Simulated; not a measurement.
# What r²SCAN and HSE06 cost for Ga26BAs27

The system is a supercell of composition Ga26BAs27 with a charge of +1 per cell. A run at the HSE06 level (54 atoms, 1×1×1 shifted k mesh) took 2.6 min, on one NVIDIA H100 GPU and 2 threads of an AMD EPYC 7R13 (Zen 3), building on an earlier run. Every run below took under five minutes.

Cell: 54 atoms, edges of 12.017 Å, angles of 60°, 22.72 Å³ per atom. Single points with forces, run with an electronic-structure code. Settings: spin-polarised; total moment held. Each one ran with one NVIDIA H100 GPU and 2 threads of an AMD EPYC 7R13 (Zen 3).

| Method | Basis | k mesh | Gap (eV) | Largest force (eV/Å) | Net moment (μB) | Wall time | Notes |
| --- | --- | --- | --- | --- | --- | --- | --- |
| r²SCAN | PAW (an earlier set), 500 eV | 2×2×2 shifted | none | 0.182 | 1.00 | 23 s |  |
| HSE06 | PAW (an earlier set), 420 eV | 1×1×1 shifted | – | 0.169 | – | 2.6 min | started from an earlier run; also populations, field gradients and analysis of states |

No ratio is drawn from the two times, since the runs differ in settings. At one k point in this cell, the results of HSE06 may be off.

Each time is the wall time of a single run on a shared host, where other jobs can slow it. Other jobs may have used the GPU too. The times of the program are those of a development build of December 2026. With spin, its times can include a search for a lower state. Results belong to these settings; their convergence is not shown here.
